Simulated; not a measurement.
# Ge7SiO16: results and run times by method

The system is a periodic cell of composition Ge7SiO16. A run at the HSE06+SOC level (72 atoms, 1×1×1 k mesh) finished in 7.2 min, on one NVIDIA H100 GPU and 2 threads of an AMD EPYC 7R13 (Zen 3). Every run below took under ten minutes.

Cell: 72 atoms, space group P1, edges of 8.801, 8.796 and 8.576 Å, angles of 90°, 9.22 Å³ per atom. Single point with forces, populations and analysis of states, run with an electronic-structure code. Settings: plane waves to 420 eV with fully relativistic PAW; a 1×1×1 k mesh; noncollinear spin. HSE06+SOC took 7.2 min on one NVIDIA H100 GPU and 2 threads of an AMD EPYC 7R13 (Zen 3). Result: gap 3.89 eV, largest force 0.163 eV/Å.

Starting cell: 72 atoms, space group P1, edges of 8.800, 8.800 and 8.579 Å, angles of 90°, 9.23 Å³ per atom. Relaxation of the atoms and part of the cell, computed with an electronic-structure code. Further output: populations. Settings: plane waves to 420 eV with PAW; a 1×1×1 shifted k mesh; no spin polarisation; symmetry off. PBEsol took 63 s on one NVIDIA H100 GPU and 2 threads of an AMD EPYC 7R13 (Zen 3). Result: relaxed volume 9.22 Å³/atom, gap 3.13 eV.

A busy host probably lengthened the run of PBEsol.

The HSE06+SOC run was launched with `dft run in.yaml --threads 2 --pin off --max-ram 19000MiB --runs-dir r --events-out ev --progress --plain --backend cuda --devices 0, --max-vram 18GiB`.

Each time is the wall time of a single run on a host shared with other jobs, which makes it rough. Other jobs may have used the GPU too. The program was a development build of December 2026, and later builds may differ in speed. With spin, its times can include a search for a lower state. Gaps are read on the k mesh, which can miss the band edges. The 1×1×1 mesh is coarse, and a denser one would cost more. The results hold for the settings shown, and need not be converged.
